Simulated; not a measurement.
# How long does r²SCAN take for BGeH4OF2?

BGeH4OF2 has 9 atoms, and is taken here with a charge of +1 and with spin multiplicity 1. A run at the r²SCAN-D4/def2-SVP level (108 basis functions) finished in 2.6 s, on 2 threads of an Intel Xeon Platinum 8259CL (Cascade Lake). Every run below took under ten seconds.

Neighbour distances: Ge–F 1.80 to 1.96 Å, B–O 1.46 Å, O–H 0.97 Å, B–H 1.17 Å. No bond of normal length joins BH4O and GeF2, which come within 1.77 Å. Single points, run with an electronic-structure code. Each one ran with 2 threads of an Intel Xeon Platinum 8259CL (Cascade Lake).

| Method | Basis | Energy (hartree) | HOMO–LUMO gap (eV) | Wall time | Notes |
| --- | --- | --- | --- | --- | --- |
| r²SCAN-D4 | def2-SVP (108 functions) | −2378.33809 | 4.30 | 2.6 s | no search from other starts |
| HF | STO-3G (42 functions) | −2348.23903 | – | 0.53 s |  |

No ratio is drawn from the two times, since the runs differ in settings.

The r²SCAN-D4/def2-SVP run was launched with `dft run input.yaml --threads 2 --pin off --max-ram 4350MiB --events-out events.jsonl --progress --plain --runs-dir runs`.

Times are wall-clock times, each measured once on a host shared with other jobs, which makes it rough. The times of the program are those of a development build of December 2026. Unless noted, its times include a search for a lower state from other starts. Results belong to these settings; their convergence is not shown here.
